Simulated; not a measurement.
# InAl3N4 at 4 levels of theory: results, times and hardware

The system is a crystal of composition InAl3N4. A run at the HSE06 level (8 atoms, 4×4×4 k mesh) finished in 46 s, on one NVIDIA H100 GPU and 2 threads of an AMD EPYC 7R13 (Zen 3).

Cell: 8 atoms, space group I-42m, edges of 5.514 Å, angles of 131.4°, 131.4° and 71.1°, 11.53 Å³ per atom. Single points with forces, stress and bands on a path, computed with an electronic-structure code. Settings: no spin polarisation.
- PBE (plane waves to 420 eV with PAW; 8×8×8 mesh; also fields on a grid): 10 s on 2 threads of an AMD EPYC 7R13 (Zen 3); gap 2.53 eV, pressure 4.4 GPa, largest force 0.061 eV/Å
- r²SCAN (plane waves to 500 eV with PAW; 8×8×8 mesh): 12 s on 2 threads of an AMD EPYC 7R13 (Zen 3); gap 3.02 eV, pressure 0.0 GPa, largest force 0.000 eV/Å
- HSE06 (plane waves to 420 eV with PAW; 4×4×4 mesh): 46 s on one NVIDIA H100 GPU and 2 threads of an AMD EPYC 7R13 (Zen 3); gap 3.76 eV, pressure −1.0 GPa, largest force 0.111 eV/Å
- PBE0 (plane waves to 420 eV with PAW; 4×4×4 mesh): 84 s on one NVIDIA H100 GPU and 2 threads of an AMD EPYC 7R13 (Zen 3); gap 4.47 eV, pressure −1.0 GPa, largest force 0.115 eV/Å

No ratio to PBE is drawn for r²SCAN, HSE06 or PBE0, since the runs differ in hardware or settings.

Starting cell: 8 atoms, space group I-42m, edges of 5.559 Å, angles of 131.5°, 131.5° and 71.1°, 11.81 Å³ per atom. Relaxation of cell and atoms, run with an electronic-structure code. Settings: plane waves to 500 eV with PAW; an 8×8×8 k mesh; no spin polarisation. r²SCAN took 41 s on 2 threads of an AMD EPYC 7R13 (Zen 3). Result: relaxed volume 11.53 Å³/atom, gap 3.02 eV.

The r²SCAN (relaxation) run was launched with `dft run input.yaml --threads 2 --pin off --max-ram 20275MiB --backend cpu --events-out ev --progress --plain --runs-dir out`.

Each time is the wall time of a single run on a shared host, where other jobs can slow it. Other jobs may have used the GPU too. The program was a development build of December 2026, and later builds may differ in speed. Gaps are read on the k mesh, which can miss the band edges. The results hold for the settings shown, and need not be converged.
